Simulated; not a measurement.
# GaPHO: results and run times by method

GaPHO has 4 atoms, and is taken here as neutral and with spin multiplicity 2. A run at the CCSDT(Q)/cc-pVDZ level (64 basis functions) needed 2.1 min, on 1 thread of an Arm Neoverse V1. Every run below took under five minutes.

Neighbour distances: Ga–P 2.20 Å, Ga–O 1.96 Å, P–O 1.63 Å, Ga–H 1.55 Å. Single points, run with an electronic-structure code. Hardware for each run: 1 thread of an Arm Neoverse V1.

| Method | Basis | Energy (hartree) | Correlation energy (hartree) | Dipole (D) | Wall time | Notes |
| --- | --- | --- | --- | --- | --- | --- |
| PBE | cc-pVDZ (64 functions) | −2341.44259 | – | – | 5.0 s | unrestricted |
| r²SCAN | cc-pVDZ (64 functions) | −2341.89185 | – | 2.11 | 8.5 s | unrestricted; also forces |
| HF | cc-pVDZ (64 functions) | −2339.35952 | – | – | 4.6 s | unrestricted |
| B3LYP | cc-pVDZ (64 functions) | −2342.02873 | – | – | 4.2 s | unrestricted |
| BHLYP | cc-pVDZ (64 functions) | −2341.89229 | – | – | 4.4 s | unrestricted |
| r²SCAN0 | cc-pVDZ (64 functions) | −2341.84455 | – | – | 13 s | unrestricted |
| B2PLYP | cc-pVDZ (64 functions) | −2341.35050 | – | – | 6.0 s | 20 frozen orbitals; unrestricted |
| RPA@PBE | cc-pVDZ (64 functions) | −2339.87979 | −0.56868 | – | 8.5 s | 20 frozen orbitals; unrestricted |
| SC-NEVPT2(5,8) | STO-3G (33 functions) | −2312.36743 | – | – | 26 s | frozen core; restricted open-shell |
| CCSD(T) | cc-pVDZ (64 functions) | −2339.74081 | −0.38840 | – | 17 s | 20 frozen orbitals; restricted open-shell; also forces |
| CCSDT(Q) | cc-pVDZ (64 functions) | −2339.74376 | −0.38422 | – | 2.1 min | 20 frozen orbitals; unrestricted |

No ratio to PBE/cc-pVDZ is drawn for the higher levels, because of different settings or searches for a lower state.

The CCSDT(Q)/cc-pVDZ run was launched with `dft run in.yaml --threads 1 --pin off --events-out ev --progress --plain --max-ram 2393MiB`.

Each time is the wall time of a single run on a host shared with other jobs, which makes it rough. The program was a development build of December 2026, and later builds may differ in speed. Unless noted, its times include a search for a lower state from other starts. The results hold for the settings shown, and need not be converged.
